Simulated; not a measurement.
# What HF and r²SCAN cost for C2H5NaSi

C2H5NaSi has 9 atoms, and is taken here as neutral and with spin multiplicity 1. A run at the r²SCAN-D4/def2-SVP level (86 basis functions) needed 1.8 s, on 2 threads of an Arm Neoverse V1.

Neighbour distances include: Na–Si 2.74 Å, Si–C 1.91 Å, Na–C 2.74 to 2.75 Å, C–C 1.52 Å. Single points, computed with an electronic-structure code. Each run used 2 threads of an Arm Neoverse V1.

| Method | Basis | Energy (hartree) | Wall time | Notes |
| --- | --- | --- | --- | --- |
| r²SCAN-D4 | def2-SVP (86 functions) | −530.53469 | 1.8 s | no search from other starts |
| HF | STO-3G (33 functions) | −522.95921 | 0.14 s |  |

No cost ratio is given, since the runs differ in settings.

The r²SCAN-D4/def2-SVP run was launched with `dft run input.yaml --threads 2 --pin off --max-ram 4350MiB --events-out events.jsonl --progress --plain --runs-dir runs`.

Times are wall-clock times, each measured once on a host shared with other jobs, which makes it rough. The program was a development build of December 2026, and later builds may differ in speed. Unless noted, its times include a search for a lower state from other starts. Results belong to these settings; their convergence is not shown here.
